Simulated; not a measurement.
# What PBE and PBE0 cost for In4Sb3

In4Sb3 has 7 atoms, and is taken here with a charge of −1 and with spin multiplicity 3, which need not be its ground state. A run at the PBE0-D4/def2-TZVP level (350 basis functions) finished in 2.2 min, on 4 threads of an Arm Neoverse V2. Every run below took under five minutes.

Neighbour distances: Sb–Sb 2.89 to 2.96 Å, In–Sb 3.05 to 3.43 Å, In–In 3.19 Å. Single points, run with an electronic-structure code. Settings: def2-TZVP (350 functions); unrestricted; no search from other starts; core potential. Each run used 4 threads of an Arm Neoverse V2.
- PBE-D4 (started from an earlier run): 60 s; energy −1481.68246 hartree
- PBE0-D4: 2.2 min; energy −1481.68168 hartree

No ratio is drawn from the two times, since the runs differ in settings. The highest filled level lies above zero in at least one run, where the extra charge is then held only by the finite basis.

The PBE0-D4 run was launched with `dft run in.yaml --threads 4 --pin off --events-out ev --progress --plain --max-ram 6963MiB`.

Times are wall-clock times, each measured once on a host shared with other jobs, which makes it rough. The times of the program are those of a development build of December 2026. Results belong to these settings; their convergence is not shown here.
